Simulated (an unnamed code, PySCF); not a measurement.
# How long does CCSD(T) take for C5H8O2S?

C5H8O2S (SMILES CC(=O)OC1CCS1) has 16 atoms, and is taken here as neutral and with spin multiplicity 1. A run at the CCSD(T)/def2-SVP level (156 basis functions) needed 47 s in the unnamed code, on 4 threads of an Arm Neoverse V1.

Neighbour distances: C–S 1.85 to 1.86 Å, C–O 1.21 to 1.43 Å, C–C 1.51 to 1.55 Å, C–H 1.10 to 1.11 Å. Single points, run with the unnamed code. Hardware for each run: 4 threads of an Arm Neoverse V1.
- MP2 (def2-TZVPP, 371 functions; 12 frozen orbitals): 11 s; energy −742.85647 hartree, correlation energy −1.46753 hartree
- CCSD(T) (def2-SVP, 156 functions; 12 frozen orbitals): 47 s; energy −742.13483 hartree, correlation energy −1.28261 hartree

No ratio is drawn from the two times, since the runs differ in settings.

Another geometry was used too. Neighbour distances: C–S 1.83 to 1.84 Å, C–O 1.20 to 1.40 Å, C–C 1.50 to 1.53 Å, C–H 1.08 to 1.09 Å. TDDFT calculation with polarisability and fields on a grid, run with PySCF 2.14.0 (with in-house routines). Settings: def2-SVPD (237 functions); density fitting; PBE0 (6 singlets and 2 triplets). Result: lowest singlet excitation 4.58 eV, HOMO–LUMO gap 6.22 eV.

Another geometry was used too. Neighbour distances: C–S 1.83 to 1.84 Å, C–O 1.20 to 1.40 Å, C–C 1.50 to 1.53 Å, C–H 1.09 Å. Single point, computed with the unnamed code. Settings: def2-SVP (156 functions); no search from other starts. r²SCAN-D4 took 2.2 s on 4 threads of an Arm Neoverse V1. Result: energy −743.38031 hartree.

The CCSD(T)/def2-SVP run was launched with `dft run input.yaml --threads 4 --pin off --max-ram 7830MiB --events-out events.jsonl --progress --plain --runs-dir runs`.

Times are wall-clock times, each measured once on a shared host, where other jobs can slow it. The unnamed code was a development build of December 2026, and later builds may differ in speed. Unless noted, its times include a search for a lower state from other starts. The results hold for the settings shown, and need not be converged.
